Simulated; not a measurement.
# Sr8Zr8O25: results and run times by method

The system is a supercell of composition Sr8Zr8O25 with a charge of −1 per cell. A relaxation of the atoms at the HSE06 level (41 atoms, 1×1×1 shifted k mesh) took 34 s, on one NVIDIA GB300 GPU and 8 threads of an Arm Neoverse V2. Every run below took under a minute.

Starting cell: 41 atoms, edges of 8.260 Å, angles of 90°, 13.75 Å³ per atom. Relaxation of the atoms, run with an electronic-structure code. Further output: populations and analysis of states. Settings: plane waves to 420 eV with PAW; a 1×1×1 shifted k mesh; spin-polarised; symmetry off. HSE06 took 34 s on one NVIDIA GB300 GPU and 8 threads of an Arm Neoverse V2. Result: gap 3.47 eV, net moment 1.00 μB.

Starting cell: 41 atoms, edges of 8.260 Å, angles of 90°, 13.75 Å³ per atom. Its atoms' positions may differ from those above. Relaxation of the atoms, run with an electronic-structure code. Further output: populations. Settings: plane waves to 420 eV with PAW; a 1×1×1 shifted k mesh; spin-polarised; symmetry off. PBEsol took 13 s on one NVIDIA GB300 GPU and 8 threads of an Arm Neoverse V2. Result: gap 1.19 eV, net moment 1.00 μB.

The HSE06 run was launched with `dft run in.yaml --threads 8 --pin off --max-ram 118750MiB --runs-dir r --events-out ev --progress --plain --backend cuda --devices 0,`.

Each time is the wall time of a single run on a host shared with other jobs, which makes it rough. Other jobs may have used the GPU too. The times of the program are those of a development build of December 2026. With spin, its times can include a search for a lower state. Gaps lie between the cell's highest filled and lowest empty level on the k mesh. The 1×1×1 mesh is coarse, and a denser one would cost more. The results hold for the settings shown, and need not be converged.
